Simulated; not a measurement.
# How long does HSE06 take for Ta8O19Cl?

The system is a supercell of composition Ta8O19Cl with a charge of −1 per cell. A run at the HSE06 level (28 atoms, 1×1×1 shifted k mesh) needed 3.2 min, on 8 threads of an Arm Neoverse N1, building on an earlier run.

Cell: 28 atoms, edges of 12.505, 6.727 and 13.272 Å, angles of 68.6°, 30.1° and 81.3°, 17.42 Å³ per atom. Single points with forces, computed with an electronic-structure code. Settings: a 1×1×1 shifted k mesh; spin-polarised; total moment held. Hardware for each run: 8 threads of an Arm Neoverse N1.

| Method | Basis | Gap (eV) | Largest force (eV/Å) | Net moment (μB) | Wall time | Notes |
| --- | --- | --- | --- | --- | --- | --- |
| PBEsol | PAW (an earlier set), 550 eV | 0.15 | 0.015 | 2.00 | 17 s |  |
| r²SCAN | PAW (an earlier set), 500 eV | 0.33 | 0.232 | 2.00 | 36 s |  |
| HSE06 | PAW (an earlier set), 420 eV | 0.86 | 0.433 | 2.00 | 3.2 min | started from an earlier run; also populations, field gradients and analysis of states |

No ratio to PBEsol is drawn for r²SCAN or HSE06, since the runs differ in settings. At one k point in this cell, the results of HSE06 may be off.

The HSE06 run was launched with `dft run input.yaml --threads 8 --pin off --max-ram 19783MiB --backend cpu --events-out ev --progress --plain --runs-dir out`.

Times are wall-clock times, each measured once on a shared host, where other jobs can slow it. The program was a development build of December 2026, and later builds may differ in speed. With spin, its times can include a search for a lower state. Gaps lie between the cell's highest filled and lowest empty level on the k mesh. The 1×1×1 mesh is coarse, and a denser one would cost more. Results belong to these settings; their convergence is not shown here.
